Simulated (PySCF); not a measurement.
How long does B3LYP take for C6H10O2?

C6H10O2 (SMILES COC=C1CCC1O) has 18 atoms, and is taken here as neutral and with spin multiplicity 1. An NMR calculation at the B3LYP/pcSseg-1 level (186 basis functions) needed 23 s in PySCF, on 1 thread of an Arm Neoverse V2. Every run below took under a minute.

Neighbour distances: C–O 1.36 to 1.41 Å, C–C 1.32 to 1.55 Å, O–H 0.96 Å, C–H 1.08 to 1.09 Å. NMR calculation, computed with PySCF 2.14.0 (with in-house routines). Settings: pcSseg-1 (186 functions); density fitting. B3LYP took 23 s on 1 thread of an Arm Neoverse V2. Result: mean C shielding 103.8 ppm, mean H shielding 28.48 ppm, HOMO–LUMO gap 6.31 eV.

Another geometry was used too. Neighbour distances: C–O 1.38 to 1.41 Å, C–C 1.32 to 1.55 Å, O–H 0.96 Å, C–H 1.09 to 1.10 Å. The geometry need not be a minimum. Single point, computed with PySCF 2.14.0 (with in-house routines). Settings: pcSseg-1 (186 functions); density fitting. HF took 4.0 s on 1 thread of an Arm Neoverse V2. Result: energy −382.61464 hartree, HOMO–LUMO gap 13.25 eV, dipole 1.95 D.

Times are wall-clock times, each measured once on a shared host, where other jobs can slow it. Results belong to these settings; their convergence is not shown here.
